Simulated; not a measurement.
# SiP2H at 11 levels of theory: results, times and hardware

SiP2H has 4 atoms, and is taken here as neutral and with spin multiplicity 4, which need not be its ground state. A run at the CCSDT(Q)/cc-pVDZ level (59 basis functions) needed 95 s, on 1 thread of an Arm Neoverse V2. Every run below took under five minutes.

Neighbour distances: Si–P 2.12 to 2.20 Å, P–H 1.42 Å. Single points, computed with an electronic-structure code. Settings: cc-pVDZ (59 functions). Each run used 1 thread of an Arm Neoverse V2.

| Method | Energy (hartree) | Correlation energy (hartree) | Wall time | Notes |
| --- | --- | --- | --- | --- |
| PBE | −972.23534 | – | 4.9 s | unrestricted |
| r²SCAN | −972.61907 | – | 9.0 s | unrestricted |
| HF | −970.92140 | – | 2.4 s | unrestricted |
| B3LYP | −972.74403 | – | 3.2 s | unrestricted |
| PBE0 | −972.31555 | – | 3.5 s | unrestricted |
| ωB97M-V | −972.62236 | – | 19 s | unrestricted |
| PBE-QIDH | −972.01720 | – | 5.5 s | 15 frozen orbitals; unrestricted |
| MP2 | −971.18260 | −0.27810 | 7.0 s | 15 frozen orbitals; restricted open-shell; also forces |
| RPA@PBE | −971.38805 | −0.50943 | 8.5 s | 15 frozen orbitals; unrestricted |
| CCSD(T) | −971.24311 | −0.32170 | 22 s | 15 frozen orbitals; unrestricted |
| CCSDT(Q) | −971.24783 | −0.32642 | 95 s | 15 frozen orbitals; unrestricted |

No ratio to PBE is drawn for the higher levels, because of different settings or searches for a lower state. ⟨S²⟩ of the unrestricted determinant reaches 4.10, against 3.75 for a pure spin state. CCSDT(Q) lies 4.72 millihartree below CCSD(T). The T1 diagnostic reaches 0.053, so coupled cluster is less dependable here than usual.

The CCSDT(Q) run was launched with `dft run in.yaml --threads 1 --pin off --events-out ev --progress --plain --max-ram 2393MiB`.

Each time is the wall time of a single run on a shared host, where other jobs can slow it. The times of the program are those of a development build of December 2026. Unless noted, its times include a search for a lower state from other starts. Results belong to these settings; their convergence is not shown here.
